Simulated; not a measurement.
# Timings for In4As5H16: PBE, RPA@PBE and more

In4As5H16 has 25 atoms, and is taken here with a charge of +1 and with spin multiplicity 1. A run at the RPA@PBE/def2-TZVP level (536 basis functions) took 9.0 s, on one NVIDIA H100 GPU and 2 threads of an AMD EPYC 7R13 (Zen 3), building on an earlier run. Every run below took under ten seconds.

Neighbour distances: In–As 2.67 to 2.77 Å, In–H 1.71 Å, As–H 1.51 Å. Single points, run with an electronic-structure code. Settings: no search from other starts. Hardware for each run: one NVIDIA H100 GPU and 2 threads of an AMD EPYC 7R13 (Zen 3).

| Method | Basis | Energy (hartree) | Correlation energy (hartree) | HOMO–LUMO gap (eV) | Wall time | Notes |
| --- | --- | --- | --- | --- | --- | --- |
| PBE-D4 | def2-TZVP (536 functions) | −11947.75390 | – | 4.27 | 4.0 s | density fitting; core potential; started from an earlier run; also forces |
| B97M-V | def2-TZVP (536 functions) | −11947.38782 | – | 4.78 | 5.5 s | density fitting; core potential; started from an earlier run |
| r²SCAN-D4 | def2-TZVP (536 functions) | −11949.68099 | – | 4.74 | 5.5 s | density fitting; core potential; started from an earlier run; also forces |
| HF | STO-3G (214 functions) | −33787.61727 | – | 14.53 | 2.3 s |  |
| BHLYP-D4 | def2-TZVP (536 functions) | −11949.07638 | – | 7.62 | 3.4 s | density fitting; core potential; started from an earlier run |
| PBE0-D4 | def2-TZVP (536 functions) | −11948.09894 | – | 5.99 | 3.6 s | density fitting; core potential; started from an earlier run |
| PBE-QIDH | def2-TZVP (536 functions) | −11945.62364 | – | – | 4.9 s | 61 frozen orbitals; density fitting; core potential; started from an earlier run |
| MP2 | def2-TZVP (536 functions) | −11939.57856 | −2.52032 | – | 6.5 s | 61 frozen orbitals; core potential; started from an earlier run |
| RPA@PBE | def2-TZVP (536 functions) | −11940.66860 | −3.82251 | – | 9.0 s | 61 frozen orbitals; core potential; started from an earlier run |

No ratio to PBE-D4/def2-TZVP is drawn for the higher levels, because of different settings or a start from an earlier run.

The RPA@PBE/def2-TZVP run was launched with `dft run in.yaml --threads 2 --pin off --events-out ev --progress --plain --max-ram 22528MiB --backend cuda --devices 0, --max-vram 18GiB`.

Each time is the wall time of a single run on a host shared with other jobs, which makes it rough. Other jobs may have used the GPU too. The program was a development build of December 2026, and later builds may differ in speed. Results belong to these settings; their convergence is not shown here.
